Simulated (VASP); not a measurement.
# La3Au4Ga2: results and run times by method

The system is a crystal of composition La3Au4Ga2. A run at the r²SCAN level (9 atoms, 2×5×5 k mesh) finished in 24 min in VASP, with 1 MPI rank on an AMD EPYC (Zen 5).

Cell: 9 atoms, space group C2/m, edges of 10.833, 4.455 and 4.937 Å, angles of 63.2°, 81.7° and 90°, 23.32 Å³ per atom. Single points with forces and stress, run with VASP 6.6.1. Settings: a 2×5×5 k mesh; no spin polarisation. Each run used 1 MPI rank on an AMD EPYC (Zen 5).
- PBE (plane waves to 500 eV with PAW (Au, Ga_d, La)): 4.1 min; no gap, pressure 19.5 GPa, largest force 4.327 eV/Å
- revPBE (plane waves to 500 eV with PAW (Au, Ga_d, La); symmetry off): 6.5 min; no gap, pressure 21.2 GPa, largest force 4.384 eV/Å
- r²SCAN (plane waves to 550 eV with PAW (Au, Ga_d, La)): 24 min; no gap, pressure 18.4 GPa, largest force 4.279 eV/Å

No ratio to PBE is drawn for r²SCAN, since the runs differ in settings. The forces show that the atoms are well away from equilibrium. The time of r²SCAN includes a first step with PBE, which took 5.5 min.

Each step of the r²SCAN run was launched with `mpirun -np 1 vasp_std > vasp.out`.

Each time is the wall time of a single run on a shared host, where other jobs can slow it. Results belong to these settings; their convergence is not shown here.
